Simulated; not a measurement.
# InSn2 at 3 levels of theory: results, times and hardware

InSn2 has 3 atoms, and is taken here with a charge of +1 and with spin multiplicity 3, which need not be its ground state. A run at the PBE0-D4/def2-TZVP level (150 basis functions) needed 21 s, on 4 threads of an Arm Neoverse N1. Every run below took under a minute.

Neighbour distances: Sn–Sn 2.73 Å, In–Sn 2.90 to 3.42 Å. Single points, run with an electronic-structure code. Settings: def2-TZVP (150 functions); unrestricted; no search from other starts; core potential. Hardware for each run: 4 threads of an Arm Neoverse N1.

| Method | Energy (hartree) | Wall time | Notes |
| --- | --- | --- | --- |
| PBE-D4 | −618.54736 | 10 s | started from an earlier run |
| r²SCAN-D4 | −618.76216 | 26 s | started from an earlier run |
| PBE0-D4 | −618.55014 | 21 s |  |

No ratio to PBE-D4 is drawn for r²SCAN-D4 or PBE0-D4, because of different settings or a start from an earlier run. ⟨S²⟩ of the unrestricted determinant reaches 2.21, against 2.00 for a pure spin state.

The PBE0-D4 run was launched with `dft run in.yaml --threads 4 --pin off --events-out ev --progress --plain --max-ram 3916MiB`.

Times are wall-clock times, each measured once on a host shared with other jobs, which makes it rough. The program was a development build of December 2026, and later builds may differ in speed. The results hold for the settings shown, and need not be converged.
